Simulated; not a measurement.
# Timings for SiF2: PBE, CCSD and more

SiF2 has 3 atoms, and is taken here as neutral and with spin multiplicity 5, which need not be its ground state. A run at the CCSD/cc-pVDZ level (46 basis functions) needed 87 s, on 1 thread of an Arm Neoverse V1. Every run below took under five minutes.

Neighbour distances: Si–F 1.60 Å. Single points, computed with an electronic-structure code. Each run used 1 thread of an Arm Neoverse V1.

| Method | Basis | Energy (hartree) | Correlation energy (hartree) | Wall time | Notes |
| --- | --- | --- | --- | --- | --- |
| PBE | cc-pVDZ (46 functions) | −488.43870 | – | 9.5 s | unrestricted |
| r²SCAN | cc-pVDZ (46 functions) | −488.66451 | – | 24 s | unrestricted |
| HF | cc-pVDZ (46 functions) | −487.43510 | – | 2.0 s | unrestricted |
| B3LYP | cc-pVDZ (46 functions) | −488.76795 | – | 4.3 s | unrestricted |
| PBE0 | cc-pVDZ (46 functions) | −488.44686 | – | 3.2 s | unrestricted |
| ωB97M-V | cc-pVDZ (46 functions) | −488.66442 | – | 13 s | unrestricted |
| B2PLYP | cc-pVDZ (46 functions) | −488.46694 | – | 9.5 s | 7 frozen orbitals; unrestricted |
| RPA@PBE | cc-pVDZ (46 functions) | −488.05943 | −0.70959 | 13 s | 7 frozen orbitals; unrestricted |
| MRCISD+Q(6,8) | 6-31G (31 functions) | −487.55911 | – | 4.1 s | frozen core; restricted open-shell; no search from other starts |
| CCSD | cc-pVDZ (46 functions) | −487.83801 | −0.40846 | 87 s | no frozen orbitals; restricted open-shell; also forces |

No ratio to PBE/cc-pVDZ is drawn for the higher levels, because of different settings or searches for a lower state.

The CCSD/cc-pVDZ run was launched with `dft run in.yaml --threads 1 --pin off --events-out ev --progress --plain --max-ram 2393MiB`.

Times are wall-clock times, each measured once on a shared host, where other jobs can slow it. The program was a development build of December 2026, and later builds may differ in speed. Unless noted, its times include a search for a lower state from other starts. Results belong to these settings; their convergence is not shown here.
